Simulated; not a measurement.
# How long does r²SCAN take for C2H4AlI?

C2H4AlI (SMILES C[C][AlH][I]) has 8 atoms, and is taken here as neutral and with spin multiplicity 3, which need not be its ground state. A run at the r²SCAN-D4/def2-SVP level (92 basis functions) needed 11 s, on 1 thread of an AMD EPYC (Zen 3).

Neighbour distances include: Al–I 2.52 Å, Al–C 1.90 Å, C–C 1.45 Å, Al–H 1.53 Å. Single points, run with an electronic-structure code. Settings: unrestricted. Each run used 1 thread of an AMD EPYC (Zen 3).

| Method | Basis | Energy (hartree) | Wall time | Notes |
| --- | --- | --- | --- | --- |
| r²SCAN-D4 | def2-SVP (92 functions) | −618.60416 | 11 s | no search from other starts; core potential |
| HF | STO-3G (50 functions) | −7166.83861 | 3.0 s |  |

No ratio is drawn from the two times, since the runs differ in settings.

The r²SCAN-D4/def2-SVP run was launched with `dft run input.yaml --threads 1 --pin off --max-ram 2610MiB --events-out events.jsonl --progress --plain --runs-dir runs`.

Each time is the wall time of a single run on a shared host, where other jobs can slow it. The program was a development build of December 2026, and later builds may differ in speed. Unless noted, its times include a search for a lower state from other starts. Results belong to these settings; their convergence is not shown here.
